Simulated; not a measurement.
# How long does HSE06 take for Ga34GeN36?

The system is a supercell of composition Ga34GeN36. A run at the HSE06 level (71 atoms, 1×1×1 shifted k mesh) took 65 s, on one NVIDIA H100 GPU and 4 threads of an AMD EPYC 7R13 (Zen 3), building on an earlier run.

Cell: 71 atoms, edges of 9.656, 9.656 and 10.487 Å, angles of 90°, 90° and 120°, 11.93 Å³ per atom. Single points with forces, computed with an electronic-structure code. Settings: spin-polarised; total moment held. Each one ran with one NVIDIA H100 GPU and 4 threads of an AMD EPYC 7R13 (Zen 3).
- PBE (plane waves to 420 eV with PAW (an earlier set); 2×2×2 shifted mesh; started from an earlier run; also populations, field gradients and analysis of states): 19 s; gap 0.16 eV, largest force 0.187 eV/Å, net moment 2.00 μB
- r²SCAN (plane waves to 500 eV with PAW (an earlier set); 2×2×2 shifted mesh): 11 s; gap 0.23 eV, largest force 0.336 eV/Å, net moment 2.00 μB
- HSE06 (plane waves to 420 eV with PAW (an earlier set); 1×1×1 shifted mesh; started from an earlier run; also populations, field gradients and analysis of states): 65 s; gap 1.00 eV, largest force 0.457 eV/Å, net moment 2.00 μB

No ratio to PBE is drawn for r²SCAN or HSE06, since the runs differ in settings. At one k point in this cell, the results of HSE06 may be off.

Each time is the wall time of a single run on a shared host, where other jobs can slow it. Other jobs may have used the GPU too. The times of the program are those of a development build of December 2026. With spin, its times can include a search for a lower state. Gaps lie between the cell's highest filled and lowest empty level on the k mesh. The 1×1×1 mesh is coarse, and a denser one would cost more. The results hold for the settings shown, and need not be converged.
